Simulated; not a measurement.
# Timings for VN3H6O: PBEsol and PBE0

VN3H6O has 11 atoms, and is taken here with a charge of −1 and with spin multiplicity 2. A run at the PBE0/def2-TZVPD level (253 basis functions) took 12 s, on 2 threads of a virtual AMD Turin (Zen 5).

Neighbour distances: V–O 1.77 Å, V–N 1.60 to 1.83 Å, O–H 0.96 Å, N–H 1.01 to 1.02 Å. Single point, computed with an electronic-structure code. Settings: def2-TZVPD (253 functions); unrestricted; no search from other starts. PBE0 took 12 s on 2 threads of a virtual AMD Turin (Zen 5). Result: energy −1186.79350 hartree.

Another geometry was used too. Neighbour distances: V–O 1.78 Å, V–N 1.61 to 1.84 Å, O–H 0.96 Å, N–H 1.01 Å. Single point with forces, run with an electronic-structure code. Settings: def2-SVPD (165 functions); unrestricted. PBEsol-D4 took 77 s on 4 threads of an Intel Xeon at 2.5 GHz. Result: energy −1184.55637 hartree.

The PBE0/def2-TZVPD run was launched with `dft run input.yaml --threads 2 --pin off --max-ram 5220MiB --events-out events.jsonl --progress --plain --runs-dir runs`.

Times are wall-clock times, each measured once on a host shared with other jobs, which makes it rough. The times of the program are those of a development build of December 2026. Unless noted, its times include a search for a lower state from other starts. Results belong to these settings; their convergence is not shown here.
